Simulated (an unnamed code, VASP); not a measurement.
# How long does HSE06 take for In5Ga3As8?

The system is a periodic cell of composition In5Ga3As8. A run at the HSE06 level (64 atoms, 1×1×1 k mesh) took 40 s in the unnamed code, on one NVIDIA GB200 GPU and 8 threads of an Arm Neoverse V2.

Cell: 64 atoms, space group P1, edges of 11.848 Å, angles of 90°, 25.99 Å³ per atom. Single point with forces, populations and analysis of states, run with the unnamed code. Settings: plane waves to 420 eV with PAW; a 1×1×1 k mesh; no spin polarisation. HSE06 took 40 s on one NVIDIA GB200 GPU and 8 threads of an Arm Neoverse V2. Result: gap 0.72 eV, largest force 0.106 eV/Å.

The cell is the same as above. Single point with forces and stress, run with VASP 6.6.1. Settings: plane waves to 500 eV with PAW (As, Ga_d, In_d); a 1×1×1 shifted k mesh; no spin polarisation; symmetry off; PBEsol. Result: gap 1.11 eV, pressure 0.1 GPa, largest force 0.021 eV/Å.

The HSE06 run was launched with `dft run in.yaml --threads 8 --pin off --max-ram 118750MiB --runs-dir r --events-out ev --progress --plain --backend cuda --devices 0, --max-vram 170GiB`.

Each time is the wall time of a single run on a host shared with other jobs, which makes it rough. Other jobs may have used the GPU too. The times of the unnamed code are those of a development build of December 2026. Gaps are read on the k mesh, which can miss the band edges. The results hold for the settings shown, and need not be converged.
